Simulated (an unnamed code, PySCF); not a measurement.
The cost of calculations on C4H6OSi

C4H6OSi (SMILES O=CC#CC[SiH3]) has 12 atoms, and is taken here as neutral and with spin multiplicity 1. A run at the CCSD(T)/def2-SVP level (118 basis functions) needed 6.0 s in the unnamed code, on 2 threads of an Intel Xeon 6975P-C (Granite Rapids).

Neighbour distances include: Si–C 1.92 Å, C–O 1.21 Å, C–C 1.22 to 1.45 Å, Si–H 1.49 Å. Single points, computed with the unnamed code. Hardware for each run: 2 threads of an Intel Xeon 6975P-C (Granite Rapids).

Method   Basis                       Energy (hartree)  Correlation energy (hartree)  Wall time  Notes
MP2      def2-TZVPP (281 functions)  −519.76173        −0.97780                      6.6 s      10 frozen orbitals
CCSD(T)  def2-SVP (118 functions)    −519.29506        −0.87724                      6.0 s      10 frozen orbitals

No cost ratio is given, since the runs differ in settings.

Another geometry was used too. Neighbour distances include: Si–C 1.92 Å, C–O 1.21 Å, C–C 1.21 to 1.43 Å, Si–H 1.46 Å. TDDFT calculation with polarisability, run with PySCF 2.14.0 (with in-house routines). Settings: def2-SVPD (175 functions); density fitting; PBE0 (6 singlets and 2 triplets). Result: lowest singlet excitation 3.82 eV, HOMO–LUMO gap 5.96 eV.

Neighbour distances include: Si–C 1.92 Å, C–O 1.21 Å, C–C 1.21 to 1.43 Å, Si–H 1.46 Å. Single point, run with the unnamed code. Settings: def2-SVP (118 functions); no search from other starts. r²SCAN-D4 took 1.1 s on 2 threads of an Intel Xeon 6975P-C (Granite Rapids). Result: energy −520.24096 hartree, HOMO–LUMO gap 3.75 eV.

The CCSD(T)/def2-SVP run was launched with:
    dft run input.yaml --threads 2 --pin off --max-ram 5220MiB --events-out events.jsonl --progress --plain --runs-dir runs

Times are wall-clock times, each measured once on a host shared with other jobs, which makes it rough. The times of the unnamed code are those of a development build of December 2026. Unless noted, its times include a search for a lower state from other starts. The results hold for the settings shown, and need not be converged.
